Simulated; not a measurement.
# C3H8BF at 8 levels of theory: results, times and hardware

C3H8BF (SMILES BC(F)CC) has 13 atoms, and is taken here as neutral and with spin multiplicity 1. A run at the CCSD(T)/def2-TZVPP level (267 basis functions) finished in 3.4 min, on 4 threads of an Arm Neoverse V1. Every run below took under five minutes.

Neighbour distances include: C–F 1.40 Å, C–C 1.52 to 1.53 Å, B–C 1.55 Å, C–H 1.09 to 1.11 Å. Single points, run with an electronic-structure code. Each run used 4 threads of an Arm Neoverse V1.

| Method | Basis | Energy (hartree) | Correlation energy (hartree) | HOMO–LUMO gap (eV) | Dipole (D) | Wall time | Notes |
| --- | --- | --- | --- | --- | --- | --- | --- |
| PBE-D4 | def2-TZVPP (267 functions) | −243.58432 | – | 4.29 | 1.82 | 2.7 s | also forces |
| r²SCAN-D4 | def2-TZVPP (267 functions) | −243.75495 | – | 5.01 | 1.89 | 5.0 s | also forces |
| PBE0-D4 | def2-TZVPP (267 functions) | −243.61499 | – | 6.86 | – | 2.8 s |  |
| ωB97M-V | def2-TZVPP (267 functions) | −243.77898 | – | 11.13 | 1.91 | 11 s | also forces |
| ωB97X-V | def2-TZVPP (267 functions) | −243.82097 | – | 11.52 | – | 7.5 s |  |
| B2PLYP | def2-TZVPP (267 functions) | −243.69403 | – | – | – | 6.0 s | 5 frozen orbitals |
| MP2 | def2-QZVPP (525 functions) | −243.39976 | −0.93427 | – | – | 29 s | 5 frozen orbitals |
| CCSD(T) | def2-TZVPP (267 functions) | −243.40619 | −0.95184 | – | – | 3.4 min | 5 frozen orbitals |

With matching settings and hardware, r²SCAN-D4/def2-TZVPP took about 1.9 times as long as PBE-D4/def2-TZVPP, and ωB97M-V/def2-TZVPP about 4.1 times. No ratio to PBE-D4/def2-TZVPP is drawn for the other higher levels, since the runs differ in settings.

The CCSD(T)/def2-TZVPP run was launched with `dft run in.yaml --threads 4 --pin off --events-out ev --progress --plain --max-ram 10444MiB`.

Each time is the wall time of a single run on a shared host, where other jobs can slow it. The times of the program are those of a development build of December 2026. Unless noted, its times include a search for a lower state from other starts. The results hold for the settings shown, and need not be converged.
